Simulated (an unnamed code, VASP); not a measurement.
# GaAl7O12: results and run times by method

The system is a periodic cell of composition GaAl7O12. A run at the HSE06 level (120 atoms, 1×1×1 shifted k mesh) took 66 s in the unnamed code, on one NVIDIA H100 GPU and 4 threads of an AMD EPYC 7R13 (Zen 3).

Cell: 120 atoms, space group P1, edges of 11.885, 8.820 and 11.313 Å, angles of 90°, 104° and 90°, 9.59 Å³ per atom. Single point with forces, populations and analysis of states, computed with the unnamed code. Settings: plane waves to 420 eV with PAW; a 1×1×1 shifted k mesh; no spin polarisation; symmetry off. HSE06 took 66 s on one NVIDIA H100 GPU and 4 threads of an AMD EPYC 7R13 (Zen 3). Result: gap 6.85 eV, largest force 0.175 eV/Å.

The cell is the same as above. Single point with forces and stress, run with VASP 6.6.1. Settings: plane waves to 700 eV with PAW (Al, Ga_d, O); a 1×1×1 shifted k mesh; no spin polarisation; symmetry off; PBEsol, with 4 MPI ranks on an Intel Xeon Platinum 8259CL (Cascade Lake). Result: gap 4.90 eV, pressure 0.0 GPa, largest force 0.032 eV/Å.

The HSE06 run was launched with `dft run in.yaml --threads 4 --pin off --max-ram 61750MiB --runs-dir r --events-out ev --progress --plain --backend cuda --devices 0, --max-vram 37GiB`.

Each time is the wall time of a single run on a shared host, where other jobs can slow it. Other jobs may have used the GPU too. The times of the unnamed code are those of a development build of December 2026. Gaps are read on the k mesh, which can miss the band edges. The 1×1×1 mesh is coarse, and a denser one would cost more. Results belong to these settings; their convergence is not shown here.
